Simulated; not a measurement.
# How long does CCSD(T) take for C3H9Cl2O3Ta?

C3H9Cl2O3Ta (SMILES C[O][Ta]([Cl])([Cl])([O]C)[O]C) has 18 atoms, and is taken here as neutral and with spin multiplicity 1. A run at the CCSD(T)/def2-TZVPP level (452 basis functions) needed 39 s, on one NVIDIA H100 GPU and 4 threads of an AMD EPYC 7R13 (Zen 3). Every run below took under a minute.

Neighbour distances: Ta–Cl 2.36 to 2.38 Å, Ta–O 1.86 to 1.88 Å, C–O 1.39 to 1.40 Å, C–H 1.09 to 1.10 Å. Single points, run with an electronic-structure code. Settings: core potential. Hardware for each run: one NVIDIA H100 GPU and 4 threads of an AMD EPYC 7R13 (Zen 3).

| Method | Basis | Energy (hartree) | Correlation energy (hartree) | HOMO–LUMO gap (eV) | Dipole (D) | Wall time | Notes |
| --- | --- | --- | --- | --- | --- | --- | --- |
| LDA | def2-TZVPP (452 functions) | −1317.48072 | – | 4.24 | – | 2.3 s |  |
| revPBE-D4 | def2-TZVPP (452 functions) | −1323.10006 | – | 4.30 | – | 2.3 s |  |
| B97M-V | def2-TZVPP (452 functions) | −1322.98829 | – | 4.86 | – | 3.2 s |  |
| r²SCAN-D4 | def2-TZVPP (452 functions) | −1323.08092 | – | 4.74 | 4.80 | 3.0 s | also forces |
| BHLYP-D4 | def2-TZVPP (452 functions) | −1322.98589 | – | 8.64 | – | 2.1 s |  |
| HSE06-D4 | def2-TZVPP (452 functions) | −1322.55413 | – | 5.66 | – | 2.5 s |  |
| PBE0-D4 | def2-TZVPP (452 functions) | −1322.58856 | – | 6.44 | – | 2.7 s |  |
| PBE-QIDH | def2-TZVPP (452 functions) | −1322.27681 | – | – | – | 2.8 s | 16 frozen orbitals |
| MP2 | def2-QZVPP (833 functions) | −1321.51797 | −2.20920 | – | – | 4.8 s | 16 frozen orbitals |
| RPA@PBE | def2-TZVPP (452 functions) | −1322.30388 | −3.17806 | – | – | 3.5 s | 16 frozen orbitals |
| CCSD(T) | def2-TZVPP (452 functions) | −1321.43106 | −2.16471 | – | – | 39 s | 16 frozen orbitals |

No ratio to LDA/def2-TZVPP is drawn for the higher levels, because of different settings or a GPU on a shared host.

The CCSD(T)/def2-TZVPP run was launched with `dft run in.yaml --threads 4 --pin off --events-out ev --progress --plain --max-ram 46080MiB --backend cuda --devices 0, --max-vram 37GiB`.

Times are wall-clock times, each measured once on a shared host, where other jobs can slow it. Other jobs may have used the GPU too. The times of the program are those of a development build of December 2026. Unless noted, its times include a search for a lower state from other starts. Results belong to these settings; their convergence is not shown here.
